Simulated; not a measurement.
# C4H7NO: results and run times by method

C4H7NO (SMILES CC1(O)C=NC1) has 13 atoms, and is taken here as neutral and with spin multiplicity 1. A run at the CCSD(T)/def2-TZVPP level (284 basis functions) finished in 5.1 min, on 4 threads of an Arm Neoverse V2. Every run below took under ten minutes.

Neighbour distances include: C–O 1.40 Å, C–N 1.28 to 1.49 Å, C–C 1.51 to 1.56 Å, O–H 0.96 Å. Single points, run with an electronic-structure code. Hardware for each run: 4 threads of an Arm Neoverse V2.

| Method | Basis | Energy (hartree) | Correlation energy (hartree) | HOMO–LUMO gap (eV) | Dipole (D) | Wall time | Notes |
| --- | --- | --- | --- | --- | --- | --- | --- |
| PBE-D4 | def2-TZVPP (284 functions) | −286.32434 | – | 4.30 | 0.96 | 2.9 s | also forces |
| r²SCAN-D4 | def2-TZVPP (284 functions) | −286.50417 | – | 4.80 | 0.97 | 5.5 s | also forces |
| PBE0-D4 | def2-TZVPP (284 functions) | −286.34241 | – | 6.93 | – | 3.1 s |  |
| ωB97M-V | def2-TZVPP (284 functions) | −286.55436 | – | 11.48 | 0.91 | 12 s | also forces |
| ωB97X-V | def2-TZVPP (284 functions) | −286.58248 | – | 11.71 | – | 8.0 s |  |
| B2PLYP | def2-TZVPP (284 functions) | −286.43034 | – | – | – | 7.0 s | 6 frozen orbitals |
| MP2 | def2-QZVPP (552 functions) | −286.09490 | −1.17376 | – | – | 35 s | 6 frozen orbitals |
| CCSD(T) | def2-TZVPP (284 functions) | −286.09130 | −1.18313 | – | – | 5.1 min | 6 frozen orbitals |

At the same numerical settings on the same kind of machine, r²SCAN-D4/def2-TZVPP took about 1.9 times as long as PBE-D4/def2-TZVPP, and ωB97M-V/def2-TZVPP about 4.0 times. No ratio to PBE-D4/def2-TZVPP is drawn for the other higher levels, since the runs differ in settings.

The CCSD(T)/def2-TZVPP run was launched with `dft run in.yaml --threads 4 --pin off --events-out ev --progress --plain --max-ram 10444MiB`.

Times are wall-clock times, each measured once on a host shared with other jobs, which makes it rough. The times of the program are those of a development build of December 2026. Unless noted, its times include a search for a lower state from other starts. The results hold for the settings shown, and need not be converged.
